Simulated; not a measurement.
# What r²SCAN and CCSD(T) cost for C3H4ClNSSi

C3H4ClNSSi (SMILES [SiH3]c1cnc(Cl)s1) has 11 atoms, and is taken here as neutral and with spin multiplicity 1. A run at the CCSD(T)/def2-SVP level (130 basis functions) finished in 11 s, on 2 threads of an Intel Xeon 6975P-C (Granite Rapids). Every run below took under a minute.

Neighbour distances include: C–Cl 1.72 Å, C–S 1.74 to 1.76 Å, Si–C 1.88 Å, C–N 1.30 to 1.37 Å. Single points, run with an electronic-structure code. Hardware for each run: 2 threads of an Intel Xeon 6975P-C (Granite Rapids).
- MP2 (def2-TZVPP, 306 functions; 19 frozen orbitals): 11 s; energy −1317.57392 hartree, correlation energy −1.15813 hartree
- CCSD(T) (def2-SVP, 130 functions; 19 frozen orbitals): 11 s; energy −1316.82805 hartree, correlation energy −1.00798 hartree

No cost ratio is given, since the runs differ in settings.

Another geometry was used too. Neighbour distances include: C–Cl 1.69 Å, C–S 1.74 to 1.75 Å, Si–C 1.88 Å, C–N 1.28 to 1.35 Å. Single point, computed with an electronic-structure code. Settings: def2-SVP (130 functions); no search from other starts. r²SCAN-D4 took 2.2 s on 2 threads of an Intel Xeon 6975P-C (Granite Rapids). Result: energy −1318.68564 hartree, HOMO–LUMO gap 4.38 eV.

The CCSD(T)/def2-SVP run was launched with `dft run input.yaml --threads 2 --pin off --max-ram 5220MiB --events-out events.jsonl --progress --plain --runs-dir runs`.

Each time is the wall time of a single run on a host shared with other jobs, which makes it rough. The program was a development build of December 2026, and later builds may differ in speed. Unless noted, its times include a search for a lower state from other starts. The results hold for the settings shown, and need not be converged.
